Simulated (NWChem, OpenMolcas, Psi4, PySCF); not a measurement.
# What CCSD(T) cost for CH4FGeN

CH4FGeN (SMILES N=[C](F)[GeH3]) has 8 atoms, and is taken here as neutral and with spin multiplicity 1. A run at the CCSD(T)/6-31G* level (82 basis functions) needed 23 s in Psi4, on 1 thread of an Intel Xeon Platinum 8488C (Sapphire Rapids).

Neighbour distances include: Ge–C 1.98 Å, C–F 1.35 Å, C–N 1.25 Å, Ge–H 1.53 Å. Single points, run with Psi4 1.11. Settings: 6-31G* (82 functions).

| Method | Energy (hartree) | Correlation energy (hartree) | HOMO–LUMO gap (eV) | Dipole (D) | Wall time | Hardware | Notes |
| --- | --- | --- | --- | --- | --- | --- | --- |
| BLYP | −2271.78849 | – | 5.17 | 2.54 | 14 s | 1 thread, Intel Xeon Platinum 8488C (Sapphire Rapids) | also forces |
| revPBE | −2271.56293 | – | 5.18 | 2.54 | 17 s | 1 thread, Intel Xeon Platinum 8488C (Sapphire Rapids) | also forces |
| TPSS | −2271.78099 | – | 5.39 | 2.65 | 33 s | 1 thread, Intel Xeon Platinum 8488C (Sapphire Rapids) | also forces |
| r²SCAN | −2271.66937 | – | 5.64 | 2.82 | 24 s | 1 thread, Intel Xeon Platinum 8488C (Sapphire Rapids) |  |
| HF | −2269.11691 | – | 14.99 | 3.53 | 7.8 s | 1 thread, AMD EPYC 7R43 (Zen 3) | also forces |
| B3LYP | −2271.82671 | – | 7.20 | 2.84 | 23 s | 1 thread, Intel Xeon Platinum 8488C (Sapphire Rapids) | also forces |
| BHLYP | −2271.66126 | – | 10.26 | 3.18 | 22 s | 1 thread, Intel Xeon Platinum 8488C (Sapphire Rapids) | also forces |
| CAM-B3LYP | −2271.82834 | – | 10.32 | 2.99 | 29 s | 1 thread, Intel Xeon Platinum 8488C (Sapphire Rapids) | also forces |
| B2PLYP | −2271.22612 | – | – | – | 9.3 s | 1 thread, Intel Xeon 6975P-C (Granite Rapids) | 12 frozen orbitals; density fitting for correlation |
| MP2 | −2269.81517 | −0.69826 | – | – | 6.0 s | 1 thread, AMD EPYC 7R43 (Zen 3) | 12 frozen orbitals |
| MP3 | −2269.81180 | −0.69489 | – | – | 5.1 s | 1 thread, Intel Xeon 6975P-C (Granite Rapids) | 12 frozen orbitals |
| CCSD(T) | −2269.85118 | −0.73426 | – | – | 23 s | 1 thread, Intel Xeon Platinum 8488C (Sapphire Rapids) | 12 frozen orbitals |

On like hardware and at like settings, TPSS took about 2.3 times as long as BLYP, and BHLYP about 1.5 times. No ratio to BLYP is drawn for the other higher levels, because of different hardware or settings or possibly different loads on the hosts. MP2 gives 95 % of the correlation energy of CCSD(T).

The geometry is the same as above. Single points, computed with PySCF 2.14.0. Settings: 6-31G* (82 functions). Hardware for each run: 1 thread of an Arm Neoverse V1.

| Method | Energy (hartree) | Correlation energy (hartree) | HOMO–LUMO gap (eV) | Dipole (D) | Notes |
| --- | --- | --- | --- | --- | --- |
| PBE | −2271.25471 | – | 5.15 | 2.56 |  |
| r²SCAN | −2271.66976 | – | 5.64 | 2.82 |  |
| PBE0 | −2271.31379 | – | 7.69 | 2.92 |  |
| B2PLYP | −2271.22539 | – | – | – | 12 frozen orbitals |
| CCSD(T) | −2269.85118 | −0.73426 | – | – | 12 frozen orbitals |

The geometry is the same as above. Single points, run with OpenMolcas 26.06. Settings: 6-31G* (82 functions). Hardware for each run: 1 thread of an Intel Xeon Platinum 8259CL (Cascade Lake).

| Method | Energy (hartree) | Correlation energy (hartree) | HOMO–LUMO gap (eV) | Dipole (D) | Notes |
| --- | --- | --- | --- | --- | --- |
| PBE | −2271.25470 | – | 5.15 | 2.56 | also forces |
| r²SCAN | −2271.66957 | – | 5.64 | 2.82 | also forces |
| HF | −2269.11691 | – | 14.99 | 3.53 | also forces |
| PBE0 | −2271.31379 | – | 7.69 | 2.92 | also forces |
| B2PLYP | −2271.22539 | – | – | – | 12 frozen orbitals |
| MP2 | −2269.81517 | −0.69826 | – | – | 12 frozen orbitals |
| CCSD(T) | −2269.85118 | −0.73426 | – | – | 12 frozen orbitals |

MP2 gives 95 % of the correlation energy of CCSD(T).

The geometry is the same as above. Single points, computed with NWChem 7.3.0. Settings: 6-31G* (82 functions). Hardware for each run: 1 thread of an AMD EPYC 9R45 (Zen 5).

| Method | Energy (hartree) | Correlation energy (hartree) | HOMO–LUMO gap (eV) | Dipole (D) | Notes |
| --- | --- | --- | --- | --- | --- |
| PBE | −2271.25471 | – | 5.15 | 2.56 | also forces |
| HF | −2269.11691 | – | – | – | also forces |
| B3LYP | −2271.82671 | – | 7.20 | 2.84 | also forces |
| MP2 | −2269.81517 | −0.69826 | – | – | 12 frozen orbitals; also forces |
| CCSD(T) | −2269.85118 | −0.73426 | – | – | 12 frozen orbitals |

MP2 gives 95 % of the correlation energy of CCSD(T).

The CCSD(T) (Psi4) run was launched with `psi4 -n 1 ch4fgen.inp ch4fgen.out`.

Times are wall-clock times, each measured once on a shared host, where other jobs can slow it. The results hold for the settings shown, and need not be converged.
